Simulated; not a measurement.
# What r²SCAN and CCSD(T) cost for C3H4B

C3H4B (SMILES [CH2]C1=CB1) has 8 atoms, and is taken here as neutral and with spin multiplicity 2. A run at the CCSD(T)/def2-SVP level (76 basis functions) took 11 s, on 1 thread of an Intel Xeon Platinum 8175M (Skylake).

Neighbour distances: C–C 1.38 to 1.41 Å, B–C 1.48 to 1.49 Å, C–H 1.09 to 1.10 Å, B–H 1.19 Å. Single points, run with an electronic-structure code. Settings: unrestricted. Hardware for each run: 1 thread of an Intel Xeon Platinum 8175M (Skylake).

| Method | Basis | Energy (hartree) | Correlation energy (hartree) | Dipole (D) | Wall time | Notes |
| --- | --- | --- | --- | --- | --- | --- |
| PBE0 | def2-TZVPD (184 functions) | −141.32872 | – | 1.41 | 9.6 s | also forces |
| MP2 | def2-TZVPP (180 functions) | −141.10838 | −0.53245 | – | 5.7 s | 4 frozen orbitals |
| CCSD(T) | def2-SVP (76 functions) | −140.92146 | −0.49773 | – | 11 s | 4 frozen orbitals |

No ratio to PBE0/def2-TZVPD is drawn for MP2/def2-TZVPP or CCSD(T)/def2-SVP, since the runs differ in settings.

Another geometry was used too. Neighbour distances: C–C 1.35 to 1.39 Å, B–C 1.46 to 1.53 Å, C–H 1.07 to 1.08 Å, B–H 1.15 Å. Single point, run with an electronic-structure code. Settings: def2-SVP (76 functions); unrestricted; no search from other starts. r²SCAN-D4 took 3.6 s on 1 thread of an Intel Xeon Platinum 8175M (Skylake). Result: energy −141.26331 hartree.

The CCSD(T)/def2-SVP run was launched with `dft run input.yaml --threads 1 --pin off --max-ram 2610MiB --events-out events.jsonl --progress --plain --runs-dir runs`.

Each time is the wall time of a single run on a shared host, where other jobs can slow it. The program was a development build of December 2026, and later builds may differ in speed. Unless noted, its times include a search for a lower state from other starts. Results belong to these settings; their convergence is not shown here.
